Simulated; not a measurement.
# BNSeF at 2 levels of theory: results, times and hardware

BNSeF has 4 atoms, and is taken here with a charge of +1 and with spin multiplicity 1. A run at the r²SCAN-D4/def2-SVP level (74 basis functions) finished in 1.9 s, on 1 thread of an Arm Neoverse V1. Every run below took under ten seconds.

Neighbour distances: N–Se 1.53 Å, B–F 1.21 Å. No bond of normal length joins BF and NSe, which come within 2.85 Å. Single points, run with an electronic-structure code. Each run used 1 thread of an Arm Neoverse V1.

| Method | Basis | Energy (hartree) | Wall time | Notes |
| --- | --- | --- | --- | --- |
| r²SCAN-D4 | def2-SVP (74 functions) | −2580.04766 | 1.9 s | no search from other starts |
| HF | STO-3G (33 functions) | −2549.33644 | 0.20 s |  |

No cost ratio is given, since the runs differ in settings.

The r²SCAN-D4/def2-SVP run was launched with `dft run input.yaml --threads 1 --pin off --max-ram 2610MiB --events-out events.jsonl --progress --plain --runs-dir runs`.

Each time is the wall time of a single run on a shared host, where other jobs can slow it. The times of the program are those of a development build of December 2026. Unless noted, its times include a search for a lower state from other starts. The results hold for the settings shown, and need not be converged.
